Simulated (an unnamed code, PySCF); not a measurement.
# How long does CCSD(T) take for C3H8S2?

C3H8S2 (SMILES CSCSC) has 13 atoms, and is taken here as neutral and with spin multiplicity 1. A run at the CCSD(T)/def2-SVP level (118 basis functions) finished in 13 s in the unnamed code, on 2 threads of an Intel Xeon at 2.7 GHz.

Neighbour distances: C–S 1.80 to 1.84 Å, C–H 1.08 to 1.09 Å. NMR calculations, run with PySCF 2.14.0 (with in-house routines). Settings: density fitting. Each run used 1 thread of an Arm Neoverse V2.
- OLYP (6-311+G(2d,p), 199 functions): mean C shielding 153.3 ppm, mean H shielding 29.16 ppm, HOMO–LUMO gap 4.34 eV
- PBE0 (pcSseg-1, 139 functions): mean C shielding 156.4 ppm, mean H shielding 29.24 ppm, HOMO–LUMO gap 7.22 eV

Another geometry was used too. Neighbour distances: C–S 1.82 to 1.83 Å, C–H 1.11 Å. Single points, computed with the unnamed code. Each one ran with 2 threads of an Intel Xeon at 2.7 GHz.
- MP2 (def2-TZVPP, 289 functions; 13 frozen orbitals): 9.6 s; energy −914.26748 hartree, correlation energy −0.88867 hartree
- CCSD(T) (def2-SVP, 118 functions; 13 frozen orbitals): 13 s; energy −913.76242 hartree, correlation energy −0.79423 hartree

No cost ratio is given, since the runs differ in settings.

Another geometry was used too. Neighbour distances: C–S 1.81 to 1.82 Å, C–H 1.08 to 1.09 Å. Single point, run with the unnamed code. Settings: def2-SVP (118 functions); no search from other starts. r²SCAN-D4 took 1.9 s on 2 threads of an Intel Xeon at 2.7 GHz. Result: energy −915.04452 hartree.

The CCSD(T)/def2-SVP run was launched with `dft run input.yaml --threads 2 --pin off --max-ram 4350MiB --events-out events.jsonl --progress --plain --runs-dir runs`.

Times are wall-clock times, each measured once on a shared host, where other jobs can slow it. The times of the unnamed code are those of a development build of December 2026. Unless noted, its times include a search for a lower state from other starts. The results hold for the settings shown, and need not be converged.
